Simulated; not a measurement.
# Timings for Zn3H12Te3: PBE, PBE-QIDH and more

Zn3H12Te3 has 18 atoms, and is taken here with a charge of −1 and with spin multiplicity 2. A run at the PBE-QIDH/def2-SVP level (231 basis functions) needed 44 s, on 4 threads of an Arm Neoverse V1, building on an earlier run. Every run below took under a minute.

Neighbour distances: Zn–Te 3.13 Å, Te–H 1.68 Å, Zn–H 1.56 to 1.57 Å. Single points, run with an electronic-structure code. Settings: def2-SVP (231 functions); unrestricted; no search from other starts; core potential. Each one ran with 4 threads of an Arm Neoverse V1.
- PBE-D4 (started from an earlier run): 11 s; energy −6147.69241 hartree
- PBE0-D4: 28 s; energy −6147.83396 hartree
- PBE-QIDH (39 frozen orbitals; started from an earlier run): 44 s; energy −6145.99213 hartree

No ratio to PBE-D4 is drawn for PBE0-D4 or PBE-QIDH, because of different settings or a start from an earlier run. The highest filled level lies above zero in at least one run, where the extra charge is then held only by the finite basis.

The PBE-QIDH run was launched with `dft run in.yaml --threads 4 --pin off --events-out ev --progress --plain --max-ram 6963MiB`.

Each time is the wall time of a single run on a shared host, where other jobs can slow it. The program was a development build of December 2026, and later builds may differ in speed. Results belong to these settings; their convergence is not shown here.
